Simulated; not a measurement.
# Al2BSiH6I: results and run times by method

Al2BSiH6I has 11 atoms, and is taken here as neutral and with spin multiplicity 1. A run at the CCSD(T)/def2-TZVPP level (291 basis functions) finished in 4.4 min, on 4 threads of an Intel Xeon Platinum 8259CL (Cascade Lake).

Neighbour distances include: Al–I 2.79 to 2.84 Å, B–I 2.50 Å, Al–Si 2.45 Å, Al–Al 2.56 Å. Single points, run with an electronic-structure code. Settings: core potential. Hardware for each run: 4 threads of an Intel Xeon Platinum 8259CL (Cascade Lake).

| Method | Basis | Energy (hartree) | Correlation energy (hartree) | HOMO–LUMO gap (eV) | Dipole (D) | Wall time | Notes |
| --- | --- | --- | --- | --- | --- | --- | --- |
| LDA | def2-TZVPP (291 functions) | −1096.54309 | – | 2.65 | – | 4.0 s |  |
| revPBE-D4 | def2-TZVPP (291 functions) | −1100.44893 | – | 2.74 | – | 4.0 s |  |
| B97M-V | def2-TZVPP (291 functions) | −1100.35777 | – | 3.02 | – | 14 s |  |
| r²SCAN-D4 | def2-TZVPP (291 functions) | −1100.56780 | – | 3.04 | 1.65 | 8.5 s | also forces |
| HSE06-D4 | def2-TZVPP (291 functions) | −1100.16258 | – | 3.57 | – | 7.5 s |  |
| PBE0-D4 | def2-TZVPP (291 functions) | −1100.18551 | – | 4.32 | – | 8.5 s |  |
| ωB97X-V | def2-TZVPP (291 functions) | −1100.40198 | – | 8.24 | – | 15 s |  |
| B2PLYP | def2-TZVPP (291 functions) | −1099.98821 | – | – | – | 11 s | 20 frozen orbitals |
| MP2 | def2-QZVPP (529 functions) | −1098.74573 | −1.09488 | – | – | 41 s | 20 frozen orbitals |
| RPA@PBE | def2-TZVPP (291 functions) | −1098.96493 | −1.40687 | – | – | 9.0 s | 20 frozen orbitals |
| CCSD(T) | def2-TZVPP (291 functions) | −1098.58091 | −0.95464 | – | – | 4.4 min | 20 frozen orbitals |

At the same numerical settings on the same kind of machine, B2PLYP/def2-TZVPP took about 2.8 times as long as LDA/def2-TZVPP, RPA@PBE/def2-TZVPP about 2.3 times and CCSD(T)/def2-TZVPP about 67 times. No ratio to LDA/def2-TZVPP is drawn for r²SCAN-D4/def2-TZVPP or MP2/def2-QZVPP, since the runs differ in settings.

Each time is the wall time of a single run on a host shared with other jobs, which makes it rough. The program was a development build of December 2026, and later builds may differ in speed. Unless noted, its times include a search for a lower state from other starts. Results belong to these settings; their convergence is not shown here.
